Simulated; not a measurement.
# BeZnSe at 2 levels of theory: results, times and hardware

The system is a periodic cell of composition BeZnSe. A run at the r²SCAN level (12 atoms, 6×4×6 k mesh) needed 14 min, on 1 thread of an Intel Xeon at 2.7 GHz.

Cell: 12 atoms, edges of 5.182, 12.157 and 4.761 Å, angles of 90°, 24.99 Å³ per atom. Single points with forces, stress, bands on a path, DOS and populations, computed with an electronic-structure code. Settings: a 6×4×6 k mesh; no spin polarisation. Hardware for each run: 1 thread of an Intel Xeon at 2.7 GHz.
- PBE (plane waves to 420 eV with PAW; also fields on a grid): 8.7 min; no gap, pressure 0.0 GPa, largest force 0.000 eV/Å
- r²SCAN (plane waves to 500 eV with PAW): 14 min; no gap, pressure −1.0 GPa, largest force 0.197 eV/Å

No ratio is drawn from the two times, since the runs differ in settings.

The r²SCAN run was launched with `dft run input.yaml --threads 1 --pin off --max-ram 2560MiB --backend cpu --events-out ev --progress --plain --runs-dir out`.

Times are wall-clock times, each measured once on a host shared with other jobs, which makes it rough. The program was a development build of December 2026, and later builds may differ in speed. Results belong to these settings; their convergence is not shown here.
